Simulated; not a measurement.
# The cost of calculations on InAlSiNH5

InAlSiNH5 has 9 atoms, and is taken here as neutral and with spin multiplicity 1. A run at the CCSD(T)/def2-SVP level (101 basis functions) finished in 7.5 s, on 2 threads of an AMD EPYC 7R43 (Zen 3).

Neighbour distances include: In–N 2.17 Å, Si–N 1.73 Å, Al–N 1.78 Å, Si–H 1.50 to 1.51 Å. Single points, computed with an electronic-structure code. Settings: core potential. Each one ran with 2 threads of an AMD EPYC 7R43 (Zen 3).
- PBE0 (def2-TZVPD, 224 functions; also forces): 9.6 s; energy −779.61564 hartree, HOMO–LUMO gap 5.14 eV, dipole 2.02 D
- MP2 (def2-TZVPP, 235 functions; 15 frozen orbitals): 7.8 s; energy −778.23410 hartree, correlation energy −0.69368 hartree
- CCSD(T) (def2-SVP, 101 functions; 15 frozen orbitals): 7.5 s; energy −777.74884 hartree, correlation energy −0.46968 hartree

No ratio to PBE0/def2-TZVPD is drawn for MP2/def2-TZVPP or CCSD(T)/def2-SVP, since the runs differ in settings.

Another geometry was used too. Neighbour distances include: In–N 2.19 Å, Si–N 1.73 Å, Al–N 1.78 Å, Si–H 1.47 to 1.51 Å. Single point, run with an electronic-structure code. Settings: def2-SVP (101 functions); no search from other starts; core potential. r²SCAN-D4 took 2.3 s on 2 threads of an AMD EPYC 7R43 (Zen 3). Result: energy −779.63573 hartree, HOMO–LUMO gap 3.39 eV.

The CCSD(T)/def2-SVP run was launched with `dft run input.yaml --threads 2 --pin off --max-ram 4350MiB --events-out events.jsonl --progress --plain --runs-dir runs`.

Each time is the wall time of a single run on a host shared with other jobs, which makes it rough. The program was a development build of December 2026, and later builds may differ in speed. Unless noted, its times include a search for a lower state from other starts. The results hold for the settings shown, and need not be converged.
